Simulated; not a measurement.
# Sn24O48 at 2 levels of theory: results, times and hardware

The system is a supercell of composition Sn24O48. A run at the r²SCAN level (72 atoms, 1×1×1 shifted k mesh) needed 16 s, on one NVIDIA H100 GPU and 2 threads of an AMD EPYC 7R13 (Zen 3). Every run below took under five minutes.

Cell: 72 atoms, edges of 9.538, 9.538 and 9.636 Å, angles of 90°, 12.18 Å³ per atom. Single point with forces, populations and analysis of states, run with an electronic-structure code. Settings: plane waves to 500 eV with PAW; a 1×1×1 shifted k mesh; no spin polarisation; symmetry off. r²SCAN took 16 s on one NVIDIA H100 GPU and 2 threads of an AMD EPYC 7R13 (Zen 3). Result: gap 2.17 eV, largest force 0.153 eV/Å.

Starting cell: 72 atoms, edges of 9.538, 9.538 and 9.636 Å, angles of 90°, 12.18 Å³ per atom. Its atoms' positions may differ from those above. Relaxation of the atoms, computed with an electronic-structure code. Further output: populations and fields on a grid. Settings: plane waves to 420 eV with PAW; a 1×1×1 shifted k mesh; no spin polarisation; symmetry off. PBEsol took 2.5 min on one NVIDIA H100 GPU and 2 threads of an AMD EPYC 7R13 (Zen 3). Result: gap 0.31 eV.

The r²SCAN run was launched with `dft run in.yaml --threads 2 --pin off --max-ram 30400MiB --runs-dir r --events-out ev --progress --plain --backend cuda --devices 0, --max-vram 18GiB`.

Each time is the wall time of a single run on a shared host, where other jobs can slow it. Other jobs may have used the GPU too. The program was a development build of December 2026, and later builds may differ in speed. Gaps lie between the cell's highest filled and lowest empty level on the k mesh. The results hold for the settings shown, and need not be converged.
